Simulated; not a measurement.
# BF3 at 2 levels of theory: results, times and hardware

The system is a crystal of composition BF3. A run at the r²SCAN level (8 atoms, 6×6×4 k mesh) took 13 s, on 1 thread of an Arm Neoverse V1.

Cell: 8 atoms, space group P6_3/m, edges of 5.340, 5.340 and 5.802 Å, angles of 90°, 90° and 120°, 17.91 Å³ per atom. Single points with forces and stress, computed with an electronic-structure code. Settings: no spin polarisation. Hardware for each run: 1 thread of an Arm Neoverse V1.

| Method | Basis | k mesh | Gap (eV) | Pressure (GPa) | Largest force (eV/Å) | Wall time |
| --- | --- | --- | --- | --- | --- | --- |
| PBE | PAW, 420 eV | 3×3×2 | 7.90 | 0.0 | 0.000 | 1.6 s |
| r²SCAN | PAW, 500 eV | 6×6×4 | 8.87 | −2.2 | 0.544 | 13 s |

No ratio is drawn from the two times, since the runs differ in settings.

The r²SCAN run was launched with `dft run input.yaml --threads 1 --pin off --max-ram 2560MiB --backend cpu --events-out ev --progress --plain --runs-dir out`.

Times are wall-clock times, each measured once on a host shared with other jobs, which makes it rough. The times of the program are those of a development build of December 2026. Gaps are read on the k mesh, which can miss the band edges. The results hold for the settings shown, and need not be converged.
